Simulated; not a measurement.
# Timings for GeICl2F: wPBEh and B97

GeICl2F has 5 atoms, and is taken here with a charge of −1 and with spin multiplicity 2. A run at the B97/def2-TZVP level (203 basis functions) needed 45 s, on 2 threads of an AMD EPYC 7R13 (Zen 3). Every run below took under a minute.

Neighbour distances: Ge–I 2.47 Å, Ge–Cl 2.12 Å, Ge–F 1.72 Å. Single points, computed with an electronic-structure code. Settings: unrestricted. Hardware for each run: 2 threads of an AMD EPYC 7R13 (Zen 3).

| Method | Basis | Energy (hartree) | Wall time | Notes |
| --- | --- | --- | --- | --- |
| wPBEh | x2c-TZVPPall (223 functions) | −10237.00871 | 9.5 s | no search from other starts |
| B97 | def2-TZVP (203 functions) | −3395.00481 | 45 s | core potential; also forces |

No cost ratio is given, since the runs differ in settings.

The B97/def2-TZVP run was launched with `dft run in.yaml --threads 2 --pin off --events-out ev --progress --plain --max-ram 22528MiB --backend cpu`.

Times are wall-clock times, each measured once on a shared host, where other jobs can slow it. The times of the program are those of a development build of December 2026. Unless noted, its times include a search for a lower state from other starts. Results belong to these settings; their convergence is not shown here.
